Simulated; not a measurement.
# C3H7ClSn: results and run times by method

C3H7ClSn has 12 atoms, and is taken here as neutral and with spin multiplicity 1. A run at the r²SCAN-D4/def2-SVP level (121 basis functions) finished in 2.9 s, on 2 threads of an Arm Neoverse V1. Every run below took under ten seconds.

Neighbour distances include: Sn–Cl 2.67 Å, Sn–C 2.30 Å, C–Cl 1.81 Å, C–C 1.51 Å. Single points, run with an electronic-structure code. Each run used 2 threads of an Arm Neoverse V1.

| Method | Basis | Energy (hartree) | HOMO–LUMO gap (eV) | Wall time | Notes |
| --- | --- | --- | --- | --- | --- |
| r²SCAN-D4 | def2-SVP (121 functions) | −792.74974 | 3.24 | 2.9 s | no search from other starts; core potential |
| HF | STO-3G (58 functions) | −6534.13808 | – | 0.60 s |  |

No cost ratio is given, since the runs differ in settings.

The r²SCAN-D4/def2-SVP run was launched with `dft run input.yaml --threads 2 --pin off --max-ram 5220MiB --events-out events.jsonl --progress --plain --runs-dir runs`.

Times are wall-clock times, each measured once on a shared host, where other jobs can slow it. The program was a development build of December 2026, and later builds may differ in speed. Unless noted, its times include a search for a lower state from other starts. The results hold for the settings shown, and need not be converged.
